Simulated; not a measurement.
# Timings for PbSn2S3: PBE and r²SCAN

The system is a crystal of composition PbSn2S3. A run at the r²SCAN level (6 atoms, 8×8×12 k mesh) finished in 4.3 min, on 4 threads of an Arm Neoverse V2.

Cell: 6 atoms, space group Cm, edges of 7.223, 7.223 and 4.208 Å, angles of 106.4°, 106.4° and 119.9°, 26.16 Å³ per atom. Single points with forces and stress, run with an electronic-structure code. Settings: no spin polarisation. Hardware for each run: 4 threads of an Arm Neoverse V2.

| Method | Basis | k mesh | Gap (eV) | Pressure (GPa) | Largest force (eV/Å) | Wall time | Notes |
| --- | --- | --- | --- | --- | --- | --- | --- |
| PBE | PAW, 420 eV | 4×4×6 | 0.05 | −0.1 | 0.011 | 4.2 s |  |
| r²SCAN | PAW, 500 eV | 8×8×12 | 0.14 | −1.0 | 0.125 | 4.3 min | also bands on a path, DOS, Bader charges, populations and fields on a grid |

No cost ratio is given, since the runs differ in settings.

The r²SCAN run was launched with `dft run input.yaml --threads 4 --pin off --max-ram 8192MiB --backend cpu --events-out ev --progress --plain --runs-dir out`.

Each time is the wall time of a single run on a host shared with other jobs, which makes it rough. The program was a development build of December 2026, and later builds may differ in speed. Gaps are read on the k mesh, which can miss the band edges. The results hold for the settings shown, and need not be converged.
